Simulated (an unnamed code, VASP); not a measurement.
# What r²SCAN cost for Mg2TiTe4

The system is a crystal of composition Mg2TiTe4. A relaxation of cell and atoms at the r²SCAN+rVV10 level (7 atoms, 6×6×6 k mesh) needed 3.9 min in the unnamed code, on 4 threads of an Arm Neoverse V1.

Starting cell: 7 atoms, space group I-4, edges of 7.460 Å, angles of 131.2°, 131.2° and 71.4°, 32.81 Å³ per atom. Relaxation of cell and atoms, run with the unnamed code. Settings: plane waves to 500 eV with PAW; a 6×6×6 k mesh; no spin polarisation. r²SCAN+rVV10 took 3.9 min on 4 threads of an Arm Neoverse V1. Result: relaxed volume 33.72 Å³/atom, gap 1.19 eV.

The cell is the same as at the start above. Single point with forces and stress, computed with VASP 6.6.1. Settings: plane waves to 600 eV with PAW (Mg, Te, Ti_sv); a 6×6×6 k mesh; no spin polarisation; PBEsol. Result: gap 0.87 eV, pressure 0.0 GPa, largest force 0.008 eV/Å.

The r²SCAN+rVV10 run was launched with `dft run input.yaml --threads 4 --pin off --max-ram 4608MiB --backend cpu --events-out ev --progress --plain --runs-dir out`.

Times are wall-clock times, each measured once on a host shared with other jobs, which makes it rough. The times of the unnamed code are those of a development build of December 2026. Gaps are read on the k mesh, which can miss the band edges. Results belong to these settings; their convergence is not shown here.
